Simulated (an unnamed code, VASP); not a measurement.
# NbPd2P3: results and run times by method

The system is a crystal of composition NbPd2P3. A relaxation of cell and atoms at the r²SCAN+rVV10 level (6 atoms, 6×6×6 k mesh) took 38 s in the unnamed code, on 2 threads of an AMD EPYC 7R13 (Zen 3).

Starting cell: 6 atoms, space group P6/mmm, edges of 5.139, 5.139 and 4.060 Å, angles of 90°, 90° and 120°, 15.48 Å³ per atom. Relaxation of cell and atoms, computed with the unnamed code. Settings: plane waves to 500 eV with PAW; a 6×6×6 k mesh; no spin polarisation. r²SCAN+rVV10 took 38 s on 2 threads of an AMD EPYC 7R13 (Zen 3). Result: relaxed volume 15.75 Å³/atom, no gap.

The cell is the same as at the start above. Single point with forces and stress, computed with VASP 6.6.1. Settings: plane waves to 500 eV with PAW (Nb_sv, P, Pd); a 6×6×4 k mesh; no spin polarisation; PBEsol. Result: no gap, pressure 0.0 GPa.

The r²SCAN+rVV10 run was launched with `dft run input.yaml --threads 2 --pin off --max-ram 20275MiB --backend cpu --events-out ev --progress --plain --runs-dir out`.

Times are wall-clock times, each measured once on a shared host, where other jobs can slow it. The unnamed code was a development build of December 2026, and later builds may differ in speed. Results belong to these settings; their convergence is not shown here.
